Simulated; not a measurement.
# Timings for Zn31SbSe32: r²SCAN and HSE06

The system is a supercell of composition Zn31SbSe32. A run at the HSE06 level (64 atoms, 1×1×1 shifted k mesh) needed 84 s, on one NVIDIA GB200 GPU and 8 threads of an Arm Neoverse V2. Every run below took under five minutes.

Cell: 64 atoms, edges of 11.267 Å, angles of 90°, 22.35 Å³ per atom. Single points with forces, populations and analysis of states, run with an electronic-structure code. Settings: a 1×1×1 shifted k mesh; spin-polarised; symmetry off. Each one ran with one NVIDIA GB200 GPU and 8 threads of an Arm Neoverse V2.
- r²SCAN (plane waves to 500 eV with PAW): 8.4 s; gap 0.91 eV, largest force 0.154 eV/Å, net moment 1.00 μB
- HSE06 (plane waves to 420 eV with PAW): 84 s; largest force 0.138 eV/Å

No cost ratio is given, since the runs differ in settings. At one k point in this cell, the results of HSE06 may be off.

The HSE06 run was launched with `dft run in.yaml --threads 8 --pin off --max-ram 118750MiB --runs-dir r --events-out ev --progress --plain --backend cuda --devices 0, --max-vram 170GiB`.

Times are wall-clock times, each measured once on a shared host, where other jobs can slow it. Other jobs may have used the GPU too. The program was a development build of December 2026, and later builds may differ in speed. With spin, its times can include a search for a lower state. Gaps lie between the cell's highest filled and lowest empty level on the k mesh. The results hold for the settings shown, and need not be converged.
